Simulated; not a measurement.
# Timings for V2S: PBE, RPA@PBE and more

V2S has 3 atoms, and is taken here with a charge of +1 and with spin multiplicity 2. A run at the RPA@PBE/def2-TZVP level (127 basis functions) finished in 4.3 min, on 4 threads of an Arm Neoverse V1.

Neighbour distances: V–S 2.09 to 2.37 Å. Single points, computed with an electronic-structure code. Settings: unrestricted. Hardware for each run: 4 threads of an Arm Neoverse V1.
- PBE-D4 (def2-SVP, 80 functions): 2.7 min; energy −2284.90933 hartree
- HF (6-31G, 67 functions): 29 s; energy −2282.96808 hartree
- B3LYP-D4 (6-31G, 67 functions): 2.9 min; energy −2285.75001 hartree
- PBE0-D4 (def2-SVP, 80 functions): 90 s; energy −2284.98904 hartree
- RPA@PBE (def2-TZVP, 127 functions; 15 frozen orbitals; no search from other starts): 4.3 min; energy −2284.31241 hartree, correlation energy −1.36042 hartree

No ratio to PBE-D4/def2-SVP is drawn for B3LYP-D4/6-31G, PBE0-D4/def2-SVP or RPA@PBE/def2-TZVP, because of different settings or searches for a lower state. ⟨S²⟩ of the unrestricted determinant reaches 3.82, against 0.75 for a pure spin state.

The RPA@PBE/def2-TZVP run was launched with `dft run in.yaml --threads 4 --pin off --events-out ev --progress --plain --max-ram 3916MiB`.

Each time is the wall time of a single run on a host shared with other jobs, which makes it rough. The times of the program are those of a development build of December 2026. Unless noted, its times include a search for a lower state from other starts. Results belong to these settings; their convergence is not shown here.
